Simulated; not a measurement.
WSeS: results and run times by method

The system is a crystal of composition WSeS. A run at the HSE06 level (12 atoms, 6×4×2 k mesh) finished in 22 min, on 4 threads of an Intel Xeon at 2.5 GHz (Skylake/Cascade Lake).

Starting cell: 12 atoms, space group Pm, edges of 3.260, 5.647 and 13.289 Å, angles of 90°, 20.39 Å³ per atom. Relaxations of cell and atoms, computed with an electronic-structure code. Settings: a 6×4×2 k mesh; no spin polarisation.

Method        Basis        Relaxed volume (Å³/atom)  Gap (eV)  Wall time  Hardware
LDA           PAW, 420 eV  18.39                     0.81      2.8 min    4 threads, Intel Xeon at 2.5 GHz (Skylake/Cascade Lake)
PBEsol        PAW, 420 eV  19.33                     1.02      54 s       4 threads, Intel Xeon Platinum 8488C (Sapphire Rapids)
r²SCAN+rVV10  PAW, 500 eV  19.41                     1.02      2.9 min    4 threads, Intel Xeon Platinum 8488C (Sapphire Rapids)

No ratio to LDA is drawn for r²SCAN+rVV10, since the runs differ in hardware and settings.

Another cell: 12 atoms, space group Pm, edges of 3.149, 5.449 and 11.922 Å, angles of 90°, 17.05 Å³ per atom. Single points with forces, stress and bands on a path, run with an electronic-structure code. Settings: plane waves to 420 eV with PAW; no spin polarisation. Hardware for each run: 4 threads of an Intel Xeon at 2.5 GHz (Skylake/Cascade Lake).

Method      k mesh  Gap (eV)  Pressure (GPa)  Largest force (eV/Å)  Wall time
LDA-D3(BJ)  12×8×4  0.49      0.0             0.001                 2.1 min
HSE06       6×4×2   1.00      9.5             0.134                 22 min

No ratio is drawn from the two times, since the runs differ in settings.

The HSE06 run was launched with:
    dft run input.yaml --threads 4 --pin off --max-ram 10240MiB --backend cpu --events-out ev --progress --plain --runs-dir out

Each time is the wall time of a single run on a host shared with other jobs, which makes it rough. The times of the program are those of a development build of December 2026. Gaps are read on the k mesh, which can miss the band edges. The results hold for the settings shown, and need not be converged.
